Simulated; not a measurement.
# The cost of calculations on CZn

CZn has 2 atoms, and is taken here with a charge of +1 and with spin multiplicity 4, which need not be its ground state. A run at the CCSDT(Q)/def2-SVP level (45 basis functions) took 56 s, on 1 thread of an AMD EPYC.

Neighbour distances: Zn–C 1.89 Å. Single points, computed with an electronic-structure code. Each one ran with 1 thread of an AMD EPYC.

| Method | Basis | Energy (hartree) | Correlation energy (hartree) | Wall time | Notes |
| --- | --- | --- | --- | --- | --- |
| LDA | def2-SVP (45 functions) | −1813.37305 | – | 1.6 s | unrestricted |
| PBE | def2-SVP (45 functions) | −1816.33209 | – | 3.3 s | unrestricted |
| r²SCAN | def2-SVP (45 functions) | −1816.62922 | – | 6.5 s | unrestricted |
| HF | def2-SVP (45 functions) | −1814.94871 | – | 1.3 s | unrestricted |
| B3LYP | def2-SVP (45 functions) | −1816.70416 | – | 1.8 s | unrestricted |
| PBE0 | def2-SVP (45 functions) | −1816.36733 | – | 2.0 s | unrestricted |
| ωB97M-V | def2-SVP (45 functions) | −1816.54885 | – | 7.0 s | unrestricted |
| B2PLYP | def2-SVP (45 functions) | −1816.28866 | – | 4.5 s | 10 frozen orbitals; unrestricted |
| RPA@PBE | def2-SVP (45 functions) | −1815.39346 | −0.47005 | 8.0 s | 10 frozen orbitals; unrestricted |
| FIC-NEVPT4(SD)(5,8) | STO-3G (23 functions) | −1794.61315 | – | 5.5 s | restricted open-shell; no search from other starts |
| CCSD(T) | def2-SVP (45 functions) | −1815.28162 | −0.33291 | 7.0 s | 10 frozen orbitals; unrestricted |
| CCSDT(Q) | def2-SVP (45 functions) | −1815.28110 | −0.33238 | 56 s | 10 frozen orbitals; unrestricted |

No ratio to PBE/def2-SVP is drawn for the higher levels, because of different settings or searches for a lower state. CCSDT(Q)/def2-SVP lies 0.52 millihartree above CCSD(T)/def2-SVP.

The CCSDT(Q)/def2-SVP run was launched with `dft run in.yaml --threads 1 --pin off --events-out ev --progress --plain --max-ram 2393MiB`.

Each time is the wall time of a single run on a shared host, where other jobs can slow it. The program was a development build of December 2026, and later builds may differ in speed. Unless noted, its times include a search for a lower state from other starts. Results belong to these settings; their convergence is not shown here.
